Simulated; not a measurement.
# C2H4ClSb at 2 levels of theory: results, times and hardware

C2H4ClSb (SMILES C=[CH][SbH][Cl]) has 8 atoms, and is taken here as neutral and with spin multiplicity 1. A geometry optimisation at the MP2/def2-TZVP level (173 basis functions) finished in 3.8 min, on 1 thread of an Arm Neoverse V2.

Neighbour distances at the start include: Sb–Cl 2.41 Å, C–Sb 2.16 Å, C–C 1.34 Å, Sb–H 1.74 Å. Geometry optimisations, run with an electronic-structure code. Settings: def2-TZVP (173 functions); core potential.

| Method | Energy (hartree) | Correlation energy (hartree) | Dipole (D) | Wall time | Hardware |
| --- | --- | --- | --- | --- | --- |
| PBE0-D4 | −778.87578 | – | 2.81 | 1.9 min | 1 thread, Arm Neoverse V1 |
| MP2 | −777.71295 | −0.84520 | – | 3.8 min | 1 thread, Arm Neoverse V2 |

No cost ratio is given, since the runs differ in hardware.

The MP2 run was launched with `dft run input.yaml --threads 1 --pin off --max-ram 2560MiB --backend cpu --events-out ev --progress --plain --runs-dir out`.

Times are wall-clock times, each measured once on a shared host, where other jobs can slow it. The times of the program are those of a development build of December 2026. Unless noted, its times include a search for a lower state from other starts. The results hold for the settings shown, and need not be converged.
